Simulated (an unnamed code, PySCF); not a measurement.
# What r²SCAN cost for C6H5FSi

C6H5FSi (SMILES C#CC1=C(F)[SiH2]C=C1) has 13 atoms, and is taken here as neutral and with spin multiplicity 1.

Neighbour distances include: Si–C 1.88 to 1.90 Å, C–F 1.35 Å, C–C 1.20 to 1.47 Å, Si–H 1.46 Å. Single points, computed with the unnamed code. Each one ran with 2 threads of an Intel Xeon 6975P-C (Granite Rapids).
- r²SCAN-D4 (def2-SVP, 141 functions; no search from other starts): 1.6 s; energy −620.31481 hartree, HOMO–LUMO gap 3.02 eV
- HF (STO-3G, 49 functions): 0.22 s; energy −610.84954 hartree

No ratio is drawn from the two times, since the runs differ in settings.

Neighbour distances include: Si–C 1.88 to 1.90 Å, C–F 1.35 Å, C–C 1.20 to 1.47 Å, Si–H 1.46 Å. NMR calculation with field gradients, a triplet excitation and fields on a grid, computed with PySCF 2.14.0 (with in-house routines). Settings: pcSseg-1 (168 functions); density fitting; PBE0. Result: mean C shielding 57.6 ppm, mean H shielding 26.68 ppm, HOMO–LUMO gap 4.62 eV.

The r²SCAN-D4/def2-SVP run was launched with `dft run input.yaml --threads 2 --pin off --max-ram 5220MiB --events-out events.jsonl --progress --plain --runs-dir runs`.

Times are wall-clock times, each measured once on a shared host, where other jobs can slow it. The unnamed code was a development build of December 2026, and later builds may differ in speed. Unless noted, its times include a search for a lower state from other starts. Results belong to these settings; their convergence is not shown here.
